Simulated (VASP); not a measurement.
# Timings for UPb: PBE, r²SCAN and more

The system is a crystal of composition UPb. A run at the r²SCAN level (4 atoms, 10×10×10 k mesh) needed 99 min in VASP, with 4 MPI ranks on an AMD EPYC 7R13 (Zen 3).

Cell: 4 atoms, space group I4_1/amd, edges of 6.176 Å, angles of 136.5°, 136.5° and 63.2°, 27.57 Å³ per atom. Single points with forces, stress and populations, run with VASP 6.6.1. Settings: plane waves to 500 eV with PAW (Pb_d, U); spin-polarised.
- LDA (7×7×7 mesh; also fields on a grid): 8.2 min with 1 MPI rank on an Intel Xeon Platinum 8488C (Sapphire Rapids); no gap, pressure −7.0 GPa, net moment 5.39 μB
- PBE (12×12×12 mesh): 11 min with 4 MPI ranks on an Intel Xeon Platinum 8488C (Sapphire Rapids); no gap, pressure −1.4 GPa, net moment 5.77 μB

No ratio is drawn from the two times, since the runs differ in hardware and settings.

Another cell: 4 atoms, space group I4_1/amd, edges of 6.413, 6.413 and 6.415 Å, angles of 137.8°, 137.8° and 61.2°, 29.43 Å³ per atom. Single point with forces, stress and fields on a grid, run with VASP 6.6.1. Settings: plane waves to 800 eV with PAW (Pb_d, U); a 10×10×10 k mesh; no spin polarisation. r²SCAN took 99 min with 4 MPI ranks on an AMD EPYC 7R13 (Zen 3). Result: no gap, pressure −6.9 GPa.

The time of r²SCAN includes a first step with PBE, which took 18 min. A busy host probably lengthened the run of r²SCAN.

Each step of the r²SCAN run was launched with `mpirun -np 4 vasp_std > vasp.out`.

Times are wall-clock times, each measured once on a shared host, where other jobs can slow it. Some runs may not have reached the lowest state. The results hold for the settings shown, and need not be converged.
